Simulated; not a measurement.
# The cost of calculations on Yb2IrGe2

The system is a crystal of composition Yb2IrGe2. A run at the r²SCAN+U level (10 atoms, 5×5×5 k mesh) finished in 2.9 min, on 1 thread of an Intel Xeon 6975P-C (Granite Rapids).

Starting cell: 10 atoms, space group C2/m, edges of 5.554, 5.554 and 10.103 Å, angles of 114.5°, 114.5° and 44.7°, 19.61 Å³ per atom. Relaxation of cell and atoms, run with an electronic-structure code. Settings: plane waves to 420 eV with PAW; a 4×4×2 k mesh; no spin polarisation. PBE took 31 s on 4 threads of an AMD EPYC 7R43 (Zen 3). Result: relaxed volume 20.98 Å³/atom, no gap.

Another cell: 10 atoms, space group C2/m, edges of 4.202, 5.519 and 9.236 Å, angles of 98.4°, 76.9° and 112.4°, 19.24 Å³ per atom. Single point with forces and stress, run with an electronic-structure code. Settings: plane waves to 500 eV with PAW; a 5×5×5 k mesh; no spin polarisation. r²SCAN+U (U = 6.32 eV on Yb) took 2.9 min on 1 thread of an Intel Xeon 6975P-C (Granite Rapids). Result: no gap, pressure 9.5 GPa, largest force 0.779 eV/Å.

The forces show that the atoms are well away from equilibrium.

The r²SCAN+U run was launched with `dft run input.yaml --threads 1 --pin off --max-ram 2560MiB --backend cpu --events-out ev --progress --plain --runs-dir out`.

Each time is the wall time of a single run on a host shared with other jobs, which makes it rough. The program was a development build of December 2026, and later builds may differ in speed. The results hold for the settings shown, and need not be converged.
